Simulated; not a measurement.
BeF2 at 9 levels of theory: results, times and hardware

BeF2 has 3 atoms, and is taken here with a charge of +1 and with spin multiplicity 4, which need not be its ground state. A run at the CCSD(T)/def2-TZVPP level (81 basis functions) finished in 3.8 s, on 4 threads of an Arm Neoverse N1, building on an earlier run. Every run below took under ten seconds.

Neighbour distances: Be–F 1.60 Å. No bond of normal length joins BeF and F, which come within 1.88 Å. Single points, computed with an electronic-structure code. Settings: unrestricted; no search from other starts; started from an earlier run. Hardware for each run: 4 threads of an Arm Neoverse N1.

Method        Basis                      Energy (hartree)  Correlation energy (hartree)  Wall time  Notes
PBE-D4        def2-TZVP (81 functions)   −213.71058        –                             1.5 s
r²SCAN-D4     def2-TZVP (81 functions)   −213.83601        –                             2.9 s
HF            def2-TZVP (81 functions)   −213.09251        –                             0.55 s
BHLYP-D4      def2-TZVP (81 functions)   −213.84925        –                             1.8 s
CAM-B3LYP-D4  def2-TZVP (81 functions)   −213.85365        –                             1.9 s
HSE06-D4      def2-TZVP (81 functions)   −213.69369        –                             1.8 s
MP2           def2-TZVP (81 functions)   −213.53405        −0.44154                      0.55 s     2 frozen orbitals
RPA@PBE       def2-TZVP (81 functions)   −213.86383        −0.88911                      1.3 s      2 frozen orbitals
CCSD(T)       def2-TZVPP (81 functions)  −213.58010        −0.48758                      3.8 s      2 frozen orbitals

No ratio to PBE-D4/def2-TZVP is drawn for the higher levels, because of different settings or a start from an earlier run.

The CCSD(T)/def2-TZVPP run was launched with:
    dft run in.yaml --threads 4 --pin off --events-out ev --progress --plain --max-ram 3916MiB

Times are wall-clock times, each measured once on a shared host, where other jobs can slow it. The program was a development build of December 2026, and later builds may differ in speed. The results hold for the settings shown, and need not be converged.
